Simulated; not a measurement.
# How long does CCSD(T) take for CH4KN?

CH4KN has 7 atoms, and is taken here as neutral and with spin multiplicity 1. A run at the CCSD(T)/def2-TZVPP level (151 basis functions) finished in 44 s, on 1 thread of an Arm Neoverse V1. Every run below took under a minute.

Neighbour distances include: K–N 2.64 Å, K–C 2.58 Å, C–N 1.52 Å, N–H 1.02 to 1.03 Å. Single points, computed with an electronic-structure code. Each one ran with 1 thread of an Arm Neoverse V1.

| Method | Basis | Energy (hartree) | Correlation energy (hartree) | HOMO–LUMO gap (eV) | Dipole (D) | Wall time | Notes |
| --- | --- | --- | --- | --- | --- | --- | --- |
| PBE0 | def2-TZVPD (146 functions) | −694.88762 | – | 2.37 | 6.38 | 6.0 s | also forces |
| CCSD(T) | def2-TZVPP (151 functions) | −694.39615 | −0.62478 | – | – | 44 s | 7 frozen orbitals |

No ratio is drawn from the two times, since the runs differ in settings.

Another geometry was used too. Neighbour distances include: K–N 3.31 Å, K–C 2.74 Å, C–N 1.48 Å, N–H 1.02 Å. Single point, computed with an electronic-structure code. Settings: def2-SVP (72 functions); no search from other starts. r²SCAN-D4 took 2.5 s on 1 thread of an Arm Neoverse V1. Result: energy −694.88068 hartree.

The CCSD(T)/def2-TZVPP run was launched with `dft run input.yaml --threads 1 --pin off --max-ram 2610MiB --events-out events.jsonl --progress --plain --runs-dir runs`.

Each time is the wall time of a single run on a host shared with other jobs, which makes it rough. The program was a development build of December 2026, and later builds may differ in speed. Unless noted, its times include a search for a lower state from other starts. The results hold for the settings shown, and need not be converged.
